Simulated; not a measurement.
# The cost of calculations on Na2Sn4

Na2Sn4 has 6 atoms, and is taken here with a charge of −1 and with spin multiplicity 2. A run at the RPA@PBE/def2-TZVPD level (294 basis functions) took 44 s, on 4 threads of an Arm Neoverse V1, building on an earlier run.

Neighbour distances: Sn–Sn 2.90 to 3.19 Å, Na–Sn 3.12 to 3.34 Å, Na–Na 3.74 Å. Single points, run with an electronic-structure code. Settings: unrestricted; no search from other starts. Hardware for each run: 4 threads of an Arm Neoverse V1.

| Method | Basis | Energy (hartree) | Correlation energy (hartree) | Wall time | Notes |
| --- | --- | --- | --- | --- | --- |
| PBE-D4 | def2-TZVPD (294 functions) | −1181.83315 | – | 16 s | core potential; started from an earlier run; also forces |
| r²SCAN-D4 | def2-TZVPD (294 functions) | −1182.31211 | – | 34 s | core potential; started from an earlier run |
| HF | STO-3G (126 functions) | −24172.71175 | – | 16 s |  |
| LC-ωPBE | def2-TZVPD (294 functions) | −1181.96216 | – | 55 s | core potential; started from an earlier run |
| PBE0-D4 | def2-TZVPD (294 functions) | −1181.87917 | – | 30 s | core potential; started from an earlier run |
| PBE-QIDH | def2-TZVPD (294 functions) | −1181.01137 | – | 59 s | 18 frozen orbitals; core potential; started from an earlier run |
| MP2 | def2-TZVPD (294 functions) | −1178.96300 | −1.67544 | 83 s | 18 frozen orbitals; core potential; started from an earlier run |
| RPA@PBE | def2-TZVPD (294 functions) | −1179.48161 | −2.26606 | 44 s | 18 frozen orbitals; core potential; started from an earlier run |

No ratio to PBE-D4/def2-TZVPD is drawn for the higher levels, since the runs differ in settings. The highest filled level lies above zero in at least one run, where the extra charge is then held only by the finite basis. ⟨S²⟩ of the unrestricted determinant reaches 1.39, against 0.75 for a pure spin state.

The RPA@PBE/def2-TZVPD run was launched with `dft run in.yaml --threads 4 --pin off --events-out ev --progress --plain --max-ram 4787MiB`.

Each time is the wall time of a single run on a shared host, where other jobs can slow it. The times of the program are those of a development build of December 2026. Results belong to these settings; their convergence is not shown here.
